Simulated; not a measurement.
# How long does CCSD(T) take for C6H6BrN?

C6H6BrN (SMILES Cc1ncccc1Br) has 14 atoms, and is taken here as neutral and with spin multiplicity 1. A run at the CCSD(T)/def2-SVP level (160 basis functions) finished in 80 s, on 4 threads of an Arm Neoverse V1.

Neighbour distances: C–Br 1.91 Å, C–N 1.33 to 1.34 Å, C–C 1.39 to 1.50 Å, C–H 1.09 to 1.10 Å. Single points, run with an electronic-structure code. Each run used 4 threads of an Arm Neoverse V1.

| Method | Basis | Energy (hartree) | Correlation energy (hartree) | Wall time | Notes |
| --- | --- | --- | --- | --- | --- |
| MP2 | def2-TZVPP (349 functions) | −2859.09697 | −1.43231 | 17 s | 16 frozen orbitals |
| CCSD(T) | def2-SVP (160 functions) | −2858.30486 | −1.26947 | 80 s | 16 frozen orbitals |

No ratio is drawn from the two times, since the runs differ in settings.

Another geometry was used too. Neighbour distances: C–Br 1.91 Å, C–N 1.32 Å, C–C 1.38 to 1.49 Å, C–H 1.08 to 1.09 Å. Single point, run with an electronic-structure code. Settings: def2-SVP (160 functions); no search from other starts. r²SCAN-D4 took 3.3 s on 4 threads of an Arm Neoverse V1. Result: energy −2860.46456 hartree.

The CCSD(T)/def2-SVP run was launched with `dft run input.yaml --threads 4 --pin off --max-ram 7830MiB --events-out events.jsonl --progress --plain --runs-dir runs`.

Times are wall-clock times, each measured once on a shared host, where other jobs can slow it. The times of the program are those of a development build of December 2026. Unless noted, its times include a search for a lower state from other starts. Results belong to these settings; their convergence is not shown here.
